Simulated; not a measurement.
# SiH4Cl2F2: results and run times by method

SiH4Cl2F2 has 9 atoms, and is taken here as neutral and with spin multiplicity 1. A run at the CCSD(T)/def2-TZVPP level (244 basis functions) needed 95 s, on 8 threads of an Arm Neoverse V1. Every run below took under five minutes.

Neighbour distances include: Si–Cl 2.02 Å, Si–F 1.60 Å, Si–H 1.47 Å, F–H 0.93 Å. No bond of normal length joins SiHCl2F, H2 and HF, which come within 1.86 Å. The geometry need not be a minimum. Single points, run with an electronic-structure code. Hardware for each run: 8 threads of an Arm Neoverse V1.

| Method | Basis | Energy (hartree) | Correlation energy (hartree) | HOMO–LUMO gap (eV) | Wall time | Notes |
| --- | --- | --- | --- | --- | --- | --- |
| LDA | def2-TZVPP (244 functions) | −1406.81453 | – | – | 0.75 s |  |
| PBE-D4 | def2-TZVPP (244 functions) | −1411.54406 | – | – | 1.1 s |  |
| B97M-V | def2-TZVPP (244 functions) | −1411.87682 | – | – | 4.7 s |  |
| r²SCAN-D4 | def2-TZVPP (244 functions) | −1412.09554 | – | – | 2.4 s |  |
| HF | STO-3G (41 functions) | −1393.20007 | – | – | 0.10 s |  |
| B3LYP-D4 | def2-TZVPP (244 functions) | −1412.33029 | – | – | 1.5 s |  |
| PBE0-D4 | def2-TZVPP (244 functions) | −1411.64877 | – | 9.77 | 1.8 s |  |
| ωB97M-V | def2-TZVPP (244 functions) | −1412.13912 | – | – | 4.5 s |  |
| PBE-QIDH | def2-TZVPP (244 functions) | −1411.37731 | – | – | 2.9 s | 17 frozen orbitals |
| MP2 | def2-QZVPP (444 functions) | −1410.61151 | −1.14907 | – | 9.0 s | 17 frozen orbitals |
| RPA@PBE | def2-TZVPP (244 functions) | −1411.02261 | −1.66936 | – | 2.8 s | 17 frozen orbitals |
| CCSD(T) | def2-TZVPP (244 functions) | −1410.54811 | −1.13064 | – | 95 s | 17 frozen orbitals |

At the same numerical settings on the same kind of machine, PBE-QIDH/def2-TZVPP took about 2.5 times as long as PBE-D4/def2-TZVPP, RPA@PBE/def2-TZVPP about 2.4 times and CCSD(T)/def2-TZVPP about 83 times. No ratio to PBE-D4/def2-TZVPP is drawn for MP2/def2-QZVPP, since the runs differ in settings.

The CCSD(T)/def2-TZVPP run was launched with `dft run in.yaml --threads 8 --pin off --events-out ev --progress --plain --max-ram 19148MiB`.

Each time is the wall time of a single run on a shared host, where other jobs can slow it. The times of the program are those of a development build of December 2026. Unless noted, its times include a search for a lower state from other starts. The results hold for the settings shown, and need not be converged.
